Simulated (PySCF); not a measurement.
# What revPBE and CAM-B3LYP cost for YbH10O5

YbH10O5 has 16 atoms, and is taken here with a charge of +3 and with spin multiplicity 1. A run at the CAM-B3LYP level (153 basis functions) took 11 s in PySCF, on 4 threads of an Arm Neoverse V1, building on an earlier run.

Neighbour distances: Yb–O 2.24 to 2.28 Å, O–H 0.98 Å. Single points with forces, run with PySCF 2.14.0. Settings: Yb lcecp-1-SVP with ECP59, O def2-SVP, H def2-SVP (153 functions); density fitting; 13 f electrons in the core, outside the multiplicity; started from an earlier run. Hardware for each run: 4 threads of an Arm Neoverse V1.

| Method | Energy (hartree) | HOMO–LUMO gap (eV) | Wall time |
| --- | --- | --- | --- |
| revPBE | −420.28012 | 7.12 | 8.7 s |
| r²SCAN | −420.20807 | 7.87 | 13 s |
| CAM-B3LYP | −420.22987 | 12.64 | 11 s |
| TPSSh | −420.35753 | 8.58 | 14 s |

No ratio to revPBE is drawn for r²SCAN, CAM-B3LYP or TPSSh, because of a start from an earlier run.

The CAM-B3LYP run was launched with `OMP_NUM_THREADS=4 python run.py`.

Each time is the wall time of a single run on a host shared with other jobs, which makes it rough. Results belong to these settings; their convergence is not shown here.
